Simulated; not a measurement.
C5H11Na at 2 levels of theory: results, times and hardware

C5H11Na (SMILES CC[CH]([Na])CC) has 17 atoms, and is taken here as neutral and with spin multiplicity 1. A run at the r²SCAN-D4/def2-SVP level (140 basis functions) took 3.3 s, on 2 threads of an Arm Neoverse V2. Every run below took under ten seconds.

Neighbour distances: Na–C 2.32 Å, C–C 1.52 to 1.53 Å, C–H 1.09 to 1.10 Å. Single points, computed with an electronic-structure code. Each one ran with 2 threads of an Arm Neoverse V2.

Method     Basis                     Energy (hartree)  Wall time  Notes
r²SCAN-D4  def2-SVP (140 functions)  −359.04432        3.3 s      no search from other starts
HF         STO-3G (45 functions)     −353.24787        0.20 s

No cost ratio is given, since the runs differ in settings.

The r²SCAN-D4/def2-SVP run was launched with:
    dft run input.yaml --threads 2 --pin off --max-ram 4350MiB --events-out events.jsonl --progress --plain --runs-dir runs

Times are wall-clock times, each measured once on a host shared with other jobs, which makes it rough. The program was a development build of December 2026, and later builds may differ in speed. Unless noted, its times include a search for a lower state from other starts. The results hold for the settings shown, and need not be converged.
